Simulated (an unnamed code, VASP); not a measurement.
The cost of calculations on Sn2P

The system is a crystal of composition Sn2P. A relaxation of cell and atoms at the r²SCAN level (3 atoms, 12×12×12 k mesh) finished in 50 s in the unnamed code, on 1 thread of an Arm Neoverse V1.

Starting cell: 3 atoms, space group Fm-3m, edges of 4.797 Å, angles of 60°, 26.01 Å³ per atom. Relaxation of cell and atoms, run with the unnamed code. Settings: plane waves to 500 eV with PAW; a 12×12×12 k mesh; no spin polarisation. r²SCAN took 50 s on 1 thread of an Arm Neoverse V1. Result: relaxed volume 26.10 Å³/atom, no gap.

Another cell: 3 atoms, space group Fm-3m, edges of 4.745 Å, angles of 60°, 25.18 Å³ per atom. Single point with fields on a grid, run with VASP 6.6.1. Settings: plane waves to 500 eV with PAW (P, Sn_d); a 12×12×12 k mesh; no spin polarisation; PBEsol. Result: no gap, pressure 0.1 GPa.

The r²SCAN run was launched with:
    dft run input.yaml --threads 1 --pin off --max-ram 2560MiB --backend cpu --events-out ev --progress --plain --runs-dir out

Each time is the wall time of a single run on a shared host, where other jobs can slow it. The times of the unnamed code are those of a development build of December 2026. The results hold for the settings shown, and need not be converged.
